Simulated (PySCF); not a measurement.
# C3H5AlO2: results and run times by method

C3H5AlO2 (SMILES C1=C[O][AlH2-][O+]=C1) has 11 atoms, and is taken here as neutral and with spin multiplicity 1. An NMR calculation at the B3LYP/pcSseg-2 level (293 basis functions) took 61 s in PySCF, on 1 thread of an Arm Neoverse N1. Every run below took under five minutes.

Neighbour distances include: Al–O 1.87 Å, C–O 1.27 Å, C–C 1.40 Å, Al–H 1.59 Å. NMR calculations, computed with PySCF 2.14.0 (with in-house routines). Settings: pcSseg-2 (293 functions); density fitting. Each run used 1 thread of an Arm Neoverse N1.
- BLYP: 87 s; mean C shielding 11.1 ppm, mean H shielding 25.20 ppm, HOMO–LUMO gap 2.84 eV
- PBE: 86 s; mean C shielding 15.5 ppm, mean H shielding 24.92 ppm, HOMO–LUMO gap 2.81 eV
- B3LYP: 61 s; mean C shielding 12.5 ppm, mean H shielding 25.24 ppm, HOMO–LUMO gap 4.47 eV
- CAM-B3LYP: 85 s; mean C shielding 11.8 ppm, mean H shielding 25.15 ppm, HOMO–LUMO gap 7.28 eV
- PBE0: 74 s; mean C shielding 17.3 ppm, mean H shielding 25.04 ppm, HOMO–LUMO gap 4.87 eV

On like hardware and at like settings, PBE0 took about 0.86 times as long as PBE. A ratio under one can come from fewer iterations or a quieter host.

Times are wall-clock times, each measured once on a host shared with other jobs, which makes it rough. The results hold for the settings shown, and need not be converged.
